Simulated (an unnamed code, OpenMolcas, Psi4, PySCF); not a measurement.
# C4H6: results and run times by method

C4H6 has 10 atoms, and is taken here as neutral and with spin multiplicity 1. A run at the CCSD(T)/cc-pVQZ level (400 basis functions) took 28 s in the unnamed code, on one NVIDIA H100 GPU and 2 threads of an AMD EPYC 7R13 (Zen 3). Every run below took under a minute.

Neighbour distances: C–C 1.33 to 1.54 Å, C–H 1.09 Å. Single points, run with the unnamed code.

| Method | Basis | Energy (hartree) | Correlation energy (hartree) | HOMO–LUMO gap (eV) | Wall time | Hardware | Notes |
| --- | --- | --- | --- | --- | --- | --- | --- |
| PBE | cc-pVQZ (400 functions) | −155.81335 | – | 5.32 | 16 s | 1 × NVIDIA H100 + 2 threads, AMD EPYC 7R13 (Zen 3) |  |
| r²SCAN | cc-pVQZ (400 functions) | −155.92785 | – | – | 21 s | 1 × NVIDIA H100 + 2 threads, AMD EPYC 7R13 (Zen 3) |  |
| HF | cc-pVQZ (400 functions) | −154.95169 | – | – | 50 s | 1 thread, AMD EPYC 7R13 (Zen 3) | unrestricted |
| B3LYP | cc-pVQZ (400 functions) | −156.03493 | – | – | 16 s | 1 × NVIDIA H100 + 2 threads, AMD EPYC 7R13 (Zen 3) |  |
| PBE0 | cc-pVQZ (400 functions) | −155.83309 | – | 7.44 | 22 s | 1 × NVIDIA H100 + 2 threads, AMD EPYC 7R13 (Zen 3) |  |
| ωB97M-V | cc-pVQZ (400 functions) | −155.94440 | – | 11.65 | 16 s | 1 × NVIDIA H100 + 2 threads, AMD EPYC 7R13 (Zen 3) |  |
| B2PLYP | cc-pVQZ (400 functions) | −155.88886 | – | – | 23 s | 1 × NVIDIA H100 + 2 threads, AMD EPYC 7R13 (Zen 3) | 4 frozen orbitals |
| RPA@PBE | cc-pVQZ (400 functions) | −156.07776 | −1.16304 | – | 20 s | 1 × NVIDIA H100 + 2 threads, AMD EPYC 7R13 (Zen 3) | 4 frozen orbitals |
| MRCISD+Q(8,8) | STO-3G (26 functions) | −153.29915 | – | – | 9.5 s | 1 thread, AMD EPYC 7R13 (Zen 3) | frozen core |
| CCSD(T) | cc-pVQZ (400 functions) | −155.70907 | −0.75738 | – | 28 s | 1 × NVIDIA H100 + 2 threads, AMD EPYC 7R13 (Zen 3) | 4 frozen orbitals |
| CCSDT(Q) | STO-3G (26 functions) | −153.29954 | −0.28994 | – | 2.7 s | 1 thread, AMD EPYC 7R13 (Zen 3) | 4 frozen orbitals |
| CCSDTQ | STO-3G (26 functions) | −153.29959 | −0.29000 | – | 27 s | 1 × NVIDIA H100 + 2 threads, AMD EPYC 7R13 (Zen 3) | 4 frozen orbitals |

At the same numerical settings on the same kind of machine, CCSDT(Q)/STO-3G took about 0.29 times as long as MRCISD+Q(8,8)/STO-3G. A ratio under one can come from fewer iterations or a quieter host. No ratio to MRCISD+Q(8,8)/STO-3G is drawn for CCSD(T)/cc-pVQZ or CCSDTQ/STO-3G, since the runs differ in hardware or settings. A busy host probably lengthened several of these runs.

Another geometry was used too. Neighbour distances: C–C 1.31 to 1.53 Å, C–H 1.08 to 1.09 Å. Single points, computed with PySCF 2.14.0.

| Method | Basis | Energy (hartree) | Correlation energy (hartree) | HOMO–LUMO gap (eV) | Dipole (D) | Hardware | Notes |
| --- | --- | --- | --- | --- | --- | --- | --- |
| PBE | def2-SVP (86 functions) | −155.63363 | – | 5.51 | 0.41 | 1 thread, Arm Neoverse V2 |  |
| r²SCAN | def2-SVP (86 functions) | −155.74643 | – | 5.97 | 0.43 | 1 thread, Arm Neoverse V2 |  |
| HF | def2-SVP (86 functions) | −154.77785 | – | 14.14 | 0.37 | 1 thread, Arm Neoverse V1 | also forces |
| PBE0 | def2-SVP (86 functions) | −155.65916 | – | 7.71 | 0.39 | 1 thread, Arm Neoverse V2 |  |
| B2PLYP | def2-SVP (86 functions) | −155.66201 | – | – | – | 1 thread, Arm Neoverse V2 | 4 frozen orbitals |
| MP2 | 6-31G (48 functions) | −155.17588 | −0.35250 | – | – | 1 thread, Arm Neoverse V1 | 4 frozen orbitals; also forces |
| G₀W₀@SVWN5 | 6-31G* (68 functions) | – | – | 12.07 | – | 1 thread, Arm Neoverse V2 |  |
| CCSD(T) | def2-SVP (86 functions) | −155.38115 | −0.60330 | – | – | 1 thread, Arm Neoverse V2 | 4 frozen orbitals |

The GW gap is that between quasiparticle levels.

The geometry is the same as just above. Single points, run with Psi4 1.11. Settings: def2-SVP (86 functions).

| Method | Energy (hartree) | Correlation energy (hartree) | HOMO–LUMO gap (eV) | Dipole (D) | Hardware | Notes |
| --- | --- | --- | --- | --- | --- | --- |
| PBE | −155.63363 | – | 5.51 | 0.41 | 1 thread, Intel Xeon 6975P-C (Granite Rapids) |  |
| r²SCAN | −155.74644 | – | 5.97 | 0.43 | 1 thread, Intel Xeon 6975P-C (Granite Rapids) | also forces |
| HF | −154.77785 | – | 14.14 | 0.37 | 1 thread, Intel Xeon 6975P-C (Granite Rapids) |  |
| PBE0 | −155.65916 | – | 7.71 | 0.39 | 1 thread, Intel Xeon at 2.6 GHz (Ice Lake) |  |
| B2PLYP | −155.66194 | – | – | – | 1 thread, Intel Xeon Platinum 8259CL (Cascade Lake) | 4 frozen orbitals; density fitting for correlation |
| MP2 | −155.31755 | −0.53970 | – | – | 1 thread, Intel Xeon 6975P-C (Granite Rapids) | 4 frozen orbitals |
| MP3 | −155.35394 | −0.57609 | – | – | 1 thread, Intel Xeon Platinum 8259CL (Cascade Lake) | 4 frozen orbitals |
| CCSD | −155.36044 | −0.58259 | – | – | 1 thread, Intel Xeon 6975P-C (Granite Rapids) | 4 frozen orbitals |

No ratio to PBE is drawn for the higher levels, since the runs differ in hardware or settings. MP2 gives 93 % of the correlation energy of CCSD.

The geometry is the same as just above. Single points, run with OpenMolcas 26.06. Settings: def2-SVP (86 functions). Each run used 1 thread of an Arm Neoverse V2.

| Method | Energy (hartree) | Correlation energy (hartree) | HOMO–LUMO gap (eV) | Dipole (D) | Notes |
| --- | --- | --- | --- | --- | --- |
| PBE | −155.63363 | – | 5.51 | 0.41 | also forces |
| r²SCAN | −155.74643 | – | 5.97 | 0.43 | also forces |
| HF | −154.77785 | – | 14.14 | 0.37 | also forces |
| B3LYP | −155.85139 | – | 7.24 | 0.39 | also forces |
| B2PLYP | −155.66201 | – | – | – | 4 frozen orbitals |
| MP2 | −155.31755 | −0.53970 | – | – | 4 frozen orbitals |
| CCSD(T) | −155.38115 | −0.60330 | – | – | 4 frozen orbitals |

MP2 gives 89 % of the correlation energy of CCSD(T).

The CCSD(T)/cc-pVQZ run was launched with `dft run in.yaml --threads 2 --pin off --events-out ev --progress --plain --max-ram 24576MiB --backend cuda --devices 0, --max-vram 18GiB`.

Times are wall-clock times, each measured once on a shared host, where other jobs can slow it. Other jobs may have used the GPU too. The unnamed code was a development build of December 2026, and later builds may differ in speed. Unless noted, its times include a search for a lower state from other starts. Results belong to these settings; their convergence is not shown here.
